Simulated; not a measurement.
# What PBE and PBE0 cost for Al4B2

Al4B2 has 6 atoms, and is taken here with a charge of −1 and with spin multiplicity 2. A run at the PBE0-D4/def2-TZVPD level (246 basis functions) needed 7.5 s, on 4 threads of an Intel Xeon Platinum 8581C (Emerald Rapids), building on an earlier run. Every run below took under ten seconds.

Neighbour distances: Al–Al 2.76 Å, Al–B 2.06 to 2.33 Å, B–B 1.60 Å. Single points, computed with an electronic-structure code. Settings: def2-TZVPD (246 functions); unrestricted; no search from other starts; started from an earlier run. Each one ran with 4 threads of an Intel Xeon Platinum 8581C (Emerald Rapids).
- PBE-D4: 3.8 s; energy −1018.84286 hartree
- PBE0-D4: 7.5 s; energy −1018.92009 hartree

No ratio is drawn from the two times, because of a start from an earlier run.

The PBE0-D4 run was launched with `dft run in.yaml --threads 4 --pin off --events-out ev --progress --plain --max-ram 4787MiB`.

Times are wall-clock times, each measured once on a host shared with other jobs, which makes it rough. The program was a development build of December 2026, and later builds may differ in speed. The results hold for the settings shown, and need not be converged.
